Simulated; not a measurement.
How long does ωB97M-V take for CHCl2GeNO?

CHCl2GeNO has 7 atoms, and is taken here with a charge of +1 and with spin multiplicity 2. A run at the ωB97M-V/def2-TZVPD level (269 basis functions) took 60 s, on 4 threads of an AMD EPYC 7B13 (Zen 3).

Neighbour distances include: Ge–Cl 2.13 Å, Ge–N 1.81 Å, C–O 1.16 Å, C–N 1.21 Å. Single points with forces, run with an electronic-structure code. Settings: unrestricted. Hardware for each run: 4 threads of an AMD EPYC 7B13 (Zen 3).

Method   Basis                       Energy (hartree)  Wall time  Notes
B97      6-31G (82 functions)        −3165.01113       9.0 s
ωB97M-V  def2-TZVPD (269 functions)  −3165.68763       60 s       density fitting

No ratio is drawn from the two times, since the runs differ in settings.

The ωB97M-V/def2-TZVPD run was launched with:
    dft run in.yaml --threads 4 --pin off --events-out ev --progress --plain --max-ram 10444MiB

Times are wall-clock times, each measured once on a shared host, where other jobs can slow it. The times of the program are those of a development build of December 2026. Unless noted, its times include a search for a lower state from other starts. The results hold for the settings shown, and need not be converged.
